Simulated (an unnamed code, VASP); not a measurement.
Timings for TeO3: PBE and PBE0

The system is a crystal of composition TeO3. A run at the PBE0 level (8 atoms, 3×3×3 k mesh) took 36 min in VASP, with 1 MPI rank on an Intel Xeon Platinum 8375C (Ice Lake).

Starting cell: 8 atoms, space group R-3c, edges of 4.984, 4.984 and 5.275 Å, angles of 61.8°, 118.2° and 120°, 11.89 Å³ per atom. Relaxation of cell and atoms, computed with the unnamed code. Further output: DOS, Bader charges, populations and fields on a grid. Settings: plane waves to 420 eV with PAW; a 6×6×6 k mesh; no spin polarisation; started from an earlier run; PBE on 2 threads of an Arm Neoverse V1. Result: relaxed volume 12.20 Å³/atom, gap 1.18 eV.

Another cell: 8 atoms, space group R-3c, edges of 5.116 Å, angles of 56.4°, 10.85 Å³ per atom. Single point with forces and stress, run with VASP 6.6.1. Settings: plane waves to 520 eV with PAW (O, Te); a 3×3×3 k mesh; no spin polarisation. PBE0 took 36 min with 1 MPI rank on an Intel Xeon Platinum 8375C (Ice Lake). Result: gap 4.36 eV, pressure 30.1 GPa, largest force 1.360 eV/Å.

The forces show that the atoms are well away from equilibrium. The time of PBE0 includes a first step with PBE, which took 27 s.

Each step of the PBE0 run was launched with:
    mpirun -np 1 vasp_std > vasp.out

Each time is the wall time of a single run on a shared host, where other jobs can slow it. The unnamed code was a development build of December 2026. Gaps are read on the k mesh, which can miss the band edges. Results belong to these settings; their convergence is not shown here.
